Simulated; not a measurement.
# Se3 at 11 levels of theory: results, times and hardware

Se3 has 3 atoms, and is taken here as neutral and with spin multiplicity 1. A run at the CCSD(T)/def2-TZVPP level (144 basis functions) needed 35 s, on 4 threads of an Arm Neoverse V1, building on an earlier run. Every run below took under a minute.

Neighbour distances: Se–Se 2.23 Å. Single points, computed with an electronic-structure code. Settings: no search from other starts. Each run used 4 threads of an Arm Neoverse V1.

| Method | Basis | Energy (hartree) | Correlation energy (hartree) | HOMO–LUMO gap (eV) | Dipole (D) | Wall time | Notes |
| --- | --- | --- | --- | --- | --- | --- | --- |
| BLYP-D4 | def2-TZVP (144 functions) | −7204.81839 | – | 0.89 | – | 1.2 s | started from an earlier run |
| PBE-D4 | def2-TZVP (144 functions) | −7203.61888 | – | 0.93 | 0.67 | 1.4 s | started from an earlier run; also forces |
| r²SCAN-D4 | def2-TZVP (144 functions) | −7204.64823 | – | 1.05 | – | 2.6 s | started from an earlier run |
| HF | STO-3G (54 functions) | −7120.61615 | – | 6.29 | – | 0.25 s |  |
| B3LYP-D4 | def2-TZVP (144 functions) | −7204.78748 | – | 2.14 | – | 2.3 s | started from an earlier run |
| PBE0-D4 | def2-TZVP (144 functions) | −7203.82573 | – | 2.50 | – | 2.4 s | started from an earlier run |
| r²SCAN0-D4 | def2-TZVP (144 functions) | −7204.61085 | – | 2.58 | – | 4.2 s | started from an earlier run |
| B2PLYP | def2-TZVP (144 functions) | −7203.54552 | – | – | – | 3.4 s | 27 frozen orbitals; started from an earlier run |
| MP2 | def2-TZVP (144 functions) | −7200.33203 | −0.82211 | – | – | 5.5 s | 27 frozen orbitals; started from an earlier run |
| RPA@PBE | def2-TZVP (144 functions) | −7200.65049 | −1.20197 | – | – | 2.4 s | 27 frozen orbitals; started from an earlier run |
| CCSD(T) | def2-TZVPP (144 functions) | −7200.36803 | −0.85811 | – | – | 35 s | 27 frozen orbitals; started from an earlier run |

No ratio to PBE-D4/def2-TZVP is drawn for the higher levels, since the runs differ in settings.

The CCSD(T)/def2-TZVPP run was launched with `dft run in.yaml --threads 4 --pin off --events-out ev --progress --plain --max-ram 3916MiB`.

Each time is the wall time of a single run on a shared host, where other jobs can slow it. The times of the program are those of a development build of December 2026. The results hold for the settings shown, and need not be converged.
